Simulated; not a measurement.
Timings for GaGeH3Cl2: SVWN5, PBE-QIDH and more

GaGeH3Cl2 has 7 atoms, and is taken here with a charge of +1 and with spin multiplicity 2. A run at the PBE-QIDH/aug-cc-pVDZ level (153 basis functions) took 5.5 s, on 4 threads of an AMD EPYC 9R45 (Zen 5).

Neighbour distances: Ga–Ge 2.43 Å, Ga–Cl 2.14 Å, Ge–H 1.53 to 1.54 Å. Single points, run with an electronic-structure code. Each one ran with 4 threads of an AMD EPYC 9R45 (Zen 5).

Method    Basis                         Energy (hartree)  Wall time  Notes
SVWN5     ANO-RCC-VTZP (196 functions)  −4958.11773       4.8 s      restricted open-shell
PBE-QIDH  aug-cc-pVDZ (153 functions)   −4921.97017       5.5 s      28 frozen orbitals; unrestricted

No ratio is drawn from the two times, since the runs differ in settings.

Another geometry was used too. Neighbour distances: Ga–Ge 2.33 Å, Ga–Cl 2.06 Å, Ge–H 1.47 Å. The geometry need not be a minimum. Single point with forces, run with an electronic-structure code. Settings: pcseg-2 (196 functions); unrestricted. CAM-B3LYP took 5.5 s on 4 threads of an AMD EPYC 9R45 (Zen 5). Result: energy −4924.19289 hartree.

The PBE-QIDH/aug-cc-pVDZ run was launched with:
    dft run in.yaml --threads 4 --pin off --events-out ev --progress --plain --max-ram 10444MiB

Times are wall-clock times, each measured once on a shared host, where other jobs can slow it. The times of the program are those of a development build of December 2026. Unless noted, its times include a search for a lower state from other starts. The results hold for the settings shown, and need not be converged.
